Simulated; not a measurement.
# NH6Te: results and run times by method

NH6Te (SMILES [NH4+].[TeH2]) has 8 atoms, and is taken here with a charge of +1 and with spin multiplicity 1. A run at the CCSD(T)/def2-TZVPPD level (198 basis functions) took 45 s, on 4 threads of an Arm Neoverse V2. Every run below took under a minute.

Neighbour distances: Te–H 1.66 Å, N–H 1.02 to 1.07 Å. No bond of normal length joins NH4 and H2Te, which come within 2.50 Å. Single points, computed with an electronic-structure code. Settings: core potential. Each run used 4 threads of an Arm Neoverse V2.

| Method | Basis | Energy (hartree) | Correlation energy (hartree) | Wall time | Notes |
| --- | --- | --- | --- | --- | --- |
| BLYP-D4 | def2-TZVPPD (198 functions) | −326.08251 | – | 1.4 s |  |
| PBE-D4 | def2-TZVPPD (198 functions) | −326.07600 | – | 1.3 s |  |
| B97M-V | def2-TZVPPD (198 functions) | −326.13529 | – | 4.9 s |  |
| r²SCAN-D4 | def2-TZVPPD (198 functions) | −326.22654 | – | 2.0 s |  |
| B3LYP-D4 | def2-TZVPPD (198 functions) | −326.25945 | – | 1.8 s |  |
| HSE06-D4 | def2-TZVPPD (198 functions) | −326.09615 | – | 1.8 s |  |
| ωB97M-V | def2-TZVPPD (198 functions) | −326.08088 | – | 5.0 s |  |
| B2PLYP | def2-TZVPPD (198 functions) | −325.92852 | – | 3.1 s | 5 frozen orbitals |
| MP2 | def2-QZVPPD (352 functions) | −325.62796 | −0.89053 | 8.0 s | 5 frozen orbitals |
| CCSD(T) | def2-TZVPPD (198 functions) | −325.47102 | −0.73799 | 45 s | 5 frozen orbitals |

With matching settings and hardware, ωB97M-V/def2-TZVPPD took about 3.9 times as long as PBE-D4/def2-TZVPPD, B2PLYP/def2-TZVPPD about 2.4 times and CCSD(T)/def2-TZVPPD about 35 times. No ratio to PBE-D4/def2-TZVPPD is drawn for MP2/def2-QZVPPD, since the runs differ in settings.

The CCSD(T)/def2-TZVPPD run was launched with `dft run in.yaml --threads 4 --pin off --events-out ev --progress --plain --max-ram 9574MiB`.

Times are wall-clock times, each measured once on a shared host, where other jobs can slow it. The program was a development build of December 2026, and later builds may differ in speed. Unless noted, its times include a search for a lower state from other starts. The results hold for the settings shown, and need not be converged.
